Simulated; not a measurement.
# PbCl2 at 3 levels of theory: results, times and hardware

The system is a crystal of composition PbCl2. A run at the r²SCAN level (6 atoms, 6×6×6 k mesh) finished in 22 s, on 2 threads of an Arm Neoverse V1. Every run below took under five minutes.

Cell: 6 atoms, space group I4_1/amd, edges of 7.878 Å, angles of 137.5°, 137.5° and 61.7°, 36.76 Å³ per atom. Single points with forces, stress and bands on a path, run with an electronic-structure code. Settings: a 6×6×6 k mesh; no spin polarisation. Each run used 2 threads of an Arm Neoverse V1.
- PBE (plane waves to 420 eV with PAW): 8.1 s; gap 3.09 eV, pressure 0.7 GPa, largest force 0.024 eV/Å
- r²SCAN (plane waves to 500 eV with PAW): 22 s; gap 3.51 eV, pressure 0.0 GPa, largest force 0.001 eV/Å

No ratio is drawn from the two times, since the runs differ in settings.

Starting cell: 6 atoms, space group I4_1/amd, edges of 7.863 Å, angles of 137.9°, 137.9° and 61°, 35.96 Å³ per atom. Relaxation of cell and atoms, computed with an electronic-structure code. Further output: fields on a grid. Settings: plane waves to 500 eV with PAW; a 6×6×6 k mesh; no spin polarisation. r²SCAN+rVV10 took 2.3 min on 2 threads of an AMD EPYC 7R13 (Zen 3). Result: relaxed volume 34.96 Å³/atom, gap 3.24 eV.

The r²SCAN run was launched with `dft run input.yaml --threads 2 --pin off --max-ram 3686MiB --backend cpu --events-out ev --progress --plain --runs-dir out`.

Each time is the wall time of a single run on a shared host, where other jobs can slow it. The times of the program are those of a development build of December 2026. Gaps are read on the k mesh, which can miss the band edges. Results belong to these settings; their convergence is not shown here.
